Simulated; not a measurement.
# Timings for GaPNH2F2: HF and r²SCAN

GaPNH2F2 (SMILES [F][Ga].[NH]PF) has 7 atoms, and is taken here as neutral and with spin multiplicity 2. A run at the r²SCAN-D4/def2-SVP level (102 basis functions) finished in 1.3 s, on 2 threads of an AMD EPYC 9R45 (Zen 5). Every run below took under ten seconds.

Neighbour distances include: Ga–F 1.81 Å, P–F 1.65 Å, P–N 1.57 Å, P–H 1.43 Å. No bond of normal length joins PNH2F and GaF, which come within 2.82 Å. Single points, run with an electronic-structure code. Settings: unrestricted. Each one ran with 2 threads of an AMD EPYC 9R45 (Zen 5).

| Method | Basis | Energy (hartree) | Wall time | Notes |
| --- | --- | --- | --- | --- |
| r²SCAN-D4 | def2-SVP (102 functions) | −2521.14665 | 1.3 s | no search from other starts |
| HF | STO-3G (44 functions) | −2488.74122 | 2.9 s |  |

No cost ratio is given, since the runs differ in settings. ⟨S²⟩ of the unrestricted determinant reaches 1.77, against 0.75 for a pure spin state.

The r²SCAN-D4/def2-SVP run was launched with `dft run input.yaml --threads 2 --pin off --max-ram 4350MiB --events-out events.jsonl --progress --plain --runs-dir runs`.

Times are wall-clock times, each measured once on a host shared with other jobs, which makes it rough. The program was a development build of December 2026, and later builds may differ in speed. Unless noted, its times include a search for a lower state from other starts. The results hold for the settings shown, and need not be converged.
